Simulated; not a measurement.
# PbSe2O6: results and run times by method

The system is a crystal of composition PbSe2O6. A run at the r²SCAN level (18 atoms, 5×3×4 k mesh) needed 2.6 min, on 1 thread of an Arm Neoverse V1. Every run below took under five minutes.

Cell: 18 atoms, space group P2_1/c, edges of 4.979, 9.027 and 7.305 Å, angles of 90°, 110.2° and 90°, 17.11 Å³ per atom. Single points with forces, stress, populations and field gradients, run with an electronic-structure code. Settings: a 5×3×4 k mesh; no spin polarisation. Hardware for each run: 1 thread of an Arm Neoverse V1.

| Method | Basis | Gap (eV) | Pressure (GPa) | Largest force (eV/Å) | Wall time |
| --- | --- | --- | --- | --- | --- |
| PBE | PAW, 420 eV | 1.31 | −0.5 | 0.295 | 72 s |
| r²SCAN | PAW, 500 eV | 1.56 | −5.4 | 1.026 | 2.6 min |

No ratio is drawn from the two times, since the runs differ in settings.

The r²SCAN run was launched with `dft run input.yaml --threads 1 --pin off --max-ram 2560MiB --backend cpu --events-out ev --progress --plain --runs-dir out`.

Each time is the wall time of a single run on a shared host, where other jobs can slow it. The program was a development build of December 2026, and later builds may differ in speed. Gaps are read on the k mesh, which can miss the band edges. Results belong to these settings; their convergence is not shown here.
